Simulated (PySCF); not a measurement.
# How long does PBE0 take for C7H12O?

C7H12O (SMILES C=CC(=O)CCCC) has 20 atoms, and is taken here as neutral and with spin multiplicity 1. An NMR calculation at the PBE0/6-31++G** level (216 basis functions) finished in 87 s in PySCF, on 1 thread of an Intel Xeon at 2.5 GHz.

Neighbour distances: C–O 1.21 Å, C–C 1.33 to 1.53 Å, C–H 1.08 to 1.09 Å. NMR calculation, computed with PySCF 2.14.0 (with in-house routines). Settings: 6-31++G** (216 functions); density fitting. PBE0 took 87 s on 1 thread of an Intel Xeon at 2.5 GHz. Result: mean C shielding 117.3 ppm, mean H shielding 29.01 ppm, HOMO–LUMO gap 5.63 eV.

Another geometry was used too. Neighbour distances: C–O 1.21 Å, C–C 1.34 to 1.53 Å, C–H 1.09 to 1.11 Å. Single point, computed with PySCF 2.14.0 (with in-house routines). Settings: def2-SVPD (259 functions); density fitting; continuum solvent, chloroform. CAM-B3LYP took 47 s on 1 thread of an Intel Xeon at 2.7 GHz. Result: energy −348.75227 hartree, HOMO–LUMO gap 8.36 eV, dipole 3.35 D.

Times are wall-clock times, each measured once on a host shared with other jobs, which makes it rough. Results belong to these settings; their convergence is not shown here.
